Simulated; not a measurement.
# Sn2SbBr: results and run times by method

The system is a crystal of composition Sn2SbBr. A run at the r²SCAN level (4 atoms, 12×12×6 k mesh) needed 61 s, on 1 thread of an Arm Neoverse V1.

Cell: 4 atoms, space group P-6m2, edges of 4.367, 4.367 and 7.958 Å, angles of 90°, 90° and 120°, 32.86 Å³ per atom. Single points with forces and stress, run with an electronic-structure code. Settings: a 12×12×6 k mesh; no spin polarisation. Each one ran with 1 thread of an Arm Neoverse V1.

| Method | Basis | Gap (eV) | Pressure (GPa) | Largest force (eV/Å) | Wall time | Notes |
| --- | --- | --- | --- | --- | --- | --- |
| PBE | PAW, 420 eV | none | 0.0 | 0.004 | 2.6 min | also bands on a path, DOS, Bader charges, populations and fields on a grid |
| r²SCAN | PAW, 500 eV | none | −0.7 | 0.103 | 61 s |  |

No cost ratio is given, since the runs differ in settings.

The r²SCAN run was launched with `dft run input.yaml --threads 1 --pin off --max-ram 2560MiB --backend cpu --events-out ev --progress --plain --runs-dir out`.

Times are wall-clock times, each measured once on a shared host, where other jobs can slow it. The program was a development build of December 2026, and later builds may differ in speed. Results belong to these settings; their convergence is not shown here.
